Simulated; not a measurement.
# CH5GeK at 3 levels of theory: results, times and hardware

CH5GeK (SMILES [CH3][GeH2][K]) has 8 atoms, and is taken here as neutral and with spin multiplicity 1. A run at the CCSD(T)/def2-TZVP level (142 basis functions) needed 23 s, on 2 threads of an Intel Xeon at 2.7 GHz. Every run below took under a minute.

Neighbour distances: K–Ge 3.18 Å, Ge–C 2.02 Å, Ge–H 1.58 Å, C–H 1.10 Å. Single points, computed with an electronic-structure code. Each run used 2 threads of an Intel Xeon at 2.7 GHz.
- PBE0 (def2-TZVPD, 172 functions; also forces): 7.2 s; energy −2717.56513 hartree, HOMO–LUMO gap 2.88 eV, dipole 10.15 D
- CCSD(T) (def2-TZVP, 142 functions; 15 frozen orbitals): 23 s; energy −2715.96260 hartree, correlation energy −0.66073 hartree

No ratio is drawn from the two times, since the runs differ in settings.

Another geometry was used too. Neighbour distances: K–Ge 2.97 Å, Ge–C 2.00 Å, Ge–H 1.55 to 1.56 Å, C–H 1.09 Å. Single point, computed with an electronic-structure code. Settings: def2-SVP (95 functions); no search from other starts. r²SCAN-D4 took 2.4 s on 2 threads of an Intel Xeon at 2.7 GHz. Result: energy −2717.59297 hartree.

The CCSD(T)/def2-TZVP run was launched with `dft run input.yaml --threads 2 --pin off --max-ram 4350MiB --events-out events.jsonl --progress --plain --runs-dir runs`.

Each time is the wall time of a single run on a host shared with other jobs, which makes it rough. The program was a development build of December 2026, and later builds may differ in speed. Unless noted, its times include a search for a lower state from other starts. Results belong to these settings; their convergence is not shown here.
